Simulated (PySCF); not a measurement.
# What BLYP and PBE0 cost for C5H5ClO3

C5H5ClO3 (SMILES C=C(Cl)OC=COC=O) has 14 atoms, and is taken here as neutral and with spin multiplicity 1. An NMR calculation at the PBE0/pcSseg-1 level (185 basis functions) needed 26 s in PySCF, on 1 thread of an Intel Xeon Platinum 8488C (Sapphire Rapids).

Neighbour distances: C–Cl 1.74 Å, C–O 1.19 to 1.38 Å, C–C 1.32 to 1.33 Å, C–H 1.07 to 1.10 Å. NMR calculations with field gradients, computed with PySCF 2.14.0 (with in-house routines). Settings: density fitting. Each run used 1 thread of an Intel Xeon Platinum 8488C (Sapphire Rapids).

| Method | Basis | Mean C shielding (ppm) | Mean H shielding (ppm) | HOMO–LUMO gap (eV) | Wall time | Notes |
| --- | --- | --- | --- | --- | --- | --- |
| BLYP | 6-31G (95 functions) | 68.8 | 26.36 | 3.78 | 26 s | also a triplet excitation |
| PBE0 | pcSseg-1 (185 functions) | 49.3 | 24.99 | 6.01 | 26 s |  |
| X3LYP | 6-31G* (140 functions) | 67.6 | 26.15 | 5.80 | 22 s |  |

No ratio to BLYP/6-31G is drawn for PBE0/pcSseg-1 or X3LYP/6-31G*, since the runs differ in settings.

Each time is the wall time of a single run on a shared host, where other jobs can slow it. The results hold for the settings shown, and need not be converged.
